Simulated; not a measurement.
# Timings for BGeH6: PBE, CCSD(T) and more

BGeH6 has 8 atoms, and is taken here as neutral and with spin multiplicity 2. A run at the CCSD(T)/def2-TZVPP level (163 basis functions) needed 1.8 min, on 4 threads of an Intel Xeon at 2.5 GHz. Every run below took under five minutes.

Neighbour distances: B–Ge 2.19 Å, Ge–H 1.55 to 1.71 Å, B–H 1.21 to 1.32 Å. The geometry need not be a minimum. Single points, computed with an electronic-structure code. Settings: unrestricted. Each one ran with 4 threads of an Intel Xeon at 2.5 GHz.

| Method | Basis | Energy (hartree) | Correlation energy (hartree) | Wall time | Notes |
| --- | --- | --- | --- | --- | --- |
| LDA | def2-TZVPP (163 functions) | −2101.86975 | – | 4.8 s |  |
| PBE-D4 | def2-TZVPP (163 functions) | −2105.01106 | – | 5.5 s |  |
| B97M-V | def2-TZVPP (163 functions) | −2105.00157 | – | 12 s |  |
| r²SCAN-D4 | def2-TZVPP (163 functions) | −2105.35111 | – | 8.5 s |  |
| HF | STO-3G (29 functions) | −2079.48996 | – | 1.0 s |  |
| B3LYP-D4 | def2-TZVPP (163 functions) | −2105.44465 | – | 11 s |  |
| PBE0-D4 | def2-TZVPP (163 functions) | −2105.07678 | – | 7.0 s |  |
| ωB97M-V | def2-TZVPP (163 functions) | −2105.21894 | – | 19 s |  |
| PBE-QIDH | def2-TZVPP (163 functions) | −2104.73792 | – | 10 s | 10 frozen orbitals |
| MP2 | def2-QZVPP (326 functions) | −2104.16380 | −0.66697 | 33 s | 10 frozen orbitals |
| RPA@PBE | def2-TZVPP (163 functions) | −2104.12171 | −0.71253 | 11 s | 10 frozen orbitals |
| CCSD(T) | def2-TZVPP (163 functions) | −2103.89781 | −0.44497 | 1.8 min | 10 frozen orbitals |

No ratio to PBE-D4/def2-TZVPP is drawn for the higher levels, because of different settings or searches for a lower state.

The CCSD(T)/def2-TZVPP run was launched with `dft run in.yaml --threads 4 --pin off --events-out ev --progress --plain --max-ram 9574MiB`.

Each time is the wall time of a single run on a host shared with other jobs, which makes it rough. The times of the program are those of a development build of December 2026. Unless noted, its times include a search for a lower state from other starts. The results hold for the settings shown, and need not be converged.
